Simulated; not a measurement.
# Timings for MgSi2H4ClF: HF and r²SCAN

MgSi2H4ClF has 9 atoms, and is taken here as neutral and with spin multiplicity 1. A run at the r²SCAN-D4/def2-SVP level (106 basis functions) finished in 1.8 s, on 2 threads of an Intel Xeon at 2.7 GHz.

Neighbour distances include: Si–Cl 2.14 Å, Mg–Cl 2.50 Å, Si–Si 2.32 Å, Mg–Si 2.59 to 2.80 Å. Single points, computed with an electronic-structure code. Each run used 2 threads of an Intel Xeon at 2.7 GHz.

| Method | Basis | Energy (hartree) | Wall time | Notes |
| --- | --- | --- | --- | --- |
| r²SCAN-D4 | def2-SVP (106 functions) | −1340.97078 | 1.8 s | no search from other starts |
| HF | STO-3G (45 functions) | −1323.34312 | 0.24 s |  |

No ratio is drawn from the two times, since the runs differ in settings.

The r²SCAN-D4/def2-SVP run was launched with `dft run input.yaml --threads 2 --pin off --max-ram 4350MiB --events-out events.jsonl --progress --plain --runs-dir runs`.

Times are wall-clock times, each measured once on a host shared with other jobs, which makes it rough. The program was a development build of December 2026, and later builds may differ in speed. Unless noted, its times include a search for a lower state from other starts. The results hold for the settings shown, and need not be converged.
